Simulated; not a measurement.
# How long does r²SCAN take for Na2In2Sn3?

The system is a crystal of composition Na2In2Sn3. A run at the r²SCAN level (7 atoms, 6×6×6 k mesh) took 51 s, on 1 thread of an Arm Neoverse V1. Every run below took under a minute.

Cell: 7 atoms, space group P6/mmm, edges of 6.142, 6.142 and 6.197 Å, angles of 90°, 90° and 120°, 28.92 Å³ per atom. Single points with forces and stress, run with an electronic-structure code. Settings: no spin polarisation. Each one ran with 1 thread of an Arm Neoverse V1.

| Method | Basis | k mesh | Gap (eV) | Pressure (GPa) | Largest force (eV/Å) | Wall time |
| --- | --- | --- | --- | --- | --- | --- |
| PBE | PAW, 420 eV | 6×6×4 | none | 0.1 | 0.016 | 17 s |
| r²SCAN | PAW, 500 eV | 6×6×6 | none | −1.2 | 0.060 | 51 s |

No cost ratio is given, since the runs differ in settings.

The r²SCAN run was launched with `dft run input.yaml --threads 1 --pin off --max-ram 2560MiB --backend cpu --events-out ev --progress --plain --runs-dir out`.

Times are wall-clock times, each measured once on a host shared with other jobs, which makes it rough. The times of the program are those of a development build of December 2026. Results belong to these settings; their convergence is not shown here.
